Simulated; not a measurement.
# What PBE and CCSD(T) cost for PbO2

PbO2 has 3 atoms, and is taken here as neutral and with spin multiplicity 5, which need not be its ground state. A run at the CCSD(T)/def2-TZVPP level (112 basis functions) needed 11 s, on 4 threads of an Arm Neoverse V1, building on an earlier run. Every run below took under a minute.

Neighbour distances: Pb–O 2.34 Å. Single points, computed with an electronic-structure code. Settings: unrestricted; no search from other starts; core potential; started from an earlier run. Hardware for each run: 4 threads of an Arm Neoverse V1.

| Method | Basis | Energy (hartree) | Correlation energy (hartree) | Wall time | Notes |
| --- | --- | --- | --- | --- | --- |
| LDA | def2-TZVP (112 functions) | −341.80678 | – | 1.6 s |  |
| PBE-D4 | def2-TZVP (112 functions) | −343.04550 | – | 1.9 s |  |
| r²SCAN-D4 | def2-TZVP (112 functions) | −343.19074 | – | 4.3 s |  |
| BHLYP-D4 | def2-TZVP (112 functions) | −342.98004 | – | 2.9 s |  |
| CAM-B3LYP-D4 | def2-TZVP (112 functions) | −343.08348 | – | 3.0 s |  |
| ωB97X-V | def2-TZVP (112 functions) | −343.06802 | – | 9.5 s |  |
| PBE-QIDH | def2-TZVP (112 functions) | −342.73829 | – | 2.8 s | 6 frozen orbitals |
| MP2 | def2-TZVP (112 functions) | −342.19745 | −0.71953 | 1.7 s | 6 frozen orbitals |
| RPA@PBE | def2-TZVP (112 functions) | −342.52598 | −1.10782 | 1.7 s | 6 frozen orbitals |
| CCSD(T) | def2-TZVPP (112 functions) | −342.23042 | −0.75250 | 11 s | 6 frozen orbitals |

No ratio to PBE-D4/def2-TZVP is drawn for the higher levels, because of different settings or a start from an earlier run.

The CCSD(T)/def2-TZVPP run was launched with `dft run in.yaml --threads 4 --pin off --events-out ev --progress --plain --max-ram 3916MiB`.

Each time is the wall time of a single run on a shared host, where other jobs can slow it. The program was a development build of December 2026, and later builds may differ in speed. The results hold for the settings shown, and need not be converged.
